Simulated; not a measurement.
# Timings for C4H9FGe: HF and r²SCAN

C4H9FGe (SMILES FCC1[CH2][GeH2][CH2]1) has 15 atoms, and is taken here as neutral and with spin multiplicity 1. A run at the r²SCAN-D4/def2-SVP level (147 basis functions) needed 3.6 s, on 4 threads of an Arm Neoverse N1. Every run below took under ten seconds.

Neighbour distances include: Ge–C 1.99 Å, C–F 1.37 Å, C–C 1.52 to 1.54 Å, Ge–H 1.51 Å. Single points, run with an electronic-structure code. Each run used 4 threads of an Arm Neoverse N1.
- r²SCAN-D4 (def2-SVP, 147 functions; no search from other starts): 3.6 s; energy −2334.05227 hartree
- HF (STO-3G, 52 functions): 0.36 s; energy −2304.66478 hartree

No ratio is drawn from the two times, since the runs differ in settings.

The r²SCAN-D4/def2-SVP run was launched with `dft run input.yaml --threads 4 --pin off --max-ram 7830MiB --events-out events.jsonl --progress --plain --runs-dir runs`.

Times are wall-clock times, each measured once on a shared host, where other jobs can slow it. The program was a development build of December 2026, and later builds may differ in speed. Unless noted, its times include a search for a lower state from other starts. Results belong to these settings; their convergence is not shown here.
